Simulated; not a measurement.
# Timings for CLi2Se: HF and r²SCAN

CLi2Se has 4 atoms, and is taken here as neutral and with spin multiplicity 1. A run at the r²SCAN-D4/def2-SVP level (64 basis functions) finished in 2.8 s, on 1 thread of an Arm Neoverse V2. Every run below took under ten seconds.

Neighbour distances: C–Se 1.73 Å, Li–Se 2.76 Å, Li–C 2.16 to 2.17 Å, Li–Li 2.31 Å. Single points, run with an electronic-structure code. Each one ran with 1 thread of an Arm Neoverse V2.
- r²SCAN-D4 (def2-SVP, 64 functions; no search from other starts): 2.8 s; energy −2454.23200 hartree
- HF (STO-3G, 33 functions): 0.32 s; energy −2425.50410 hartree

No cost ratio is given, since the runs differ in settings.

The r²SCAN-D4/def2-SVP run was launched with `dft run input.yaml --threads 1 --pin off --max-ram 2610MiB --events-out events.jsonl --progress --plain --runs-dir runs`.

Times are wall-clock times, each measured once on a shared host, where other jobs can slow it. The times of the program are those of a development build of December 2026. Unless noted, its times include a search for a lower state from other starts. The results hold for the settings shown, and need not be converged.
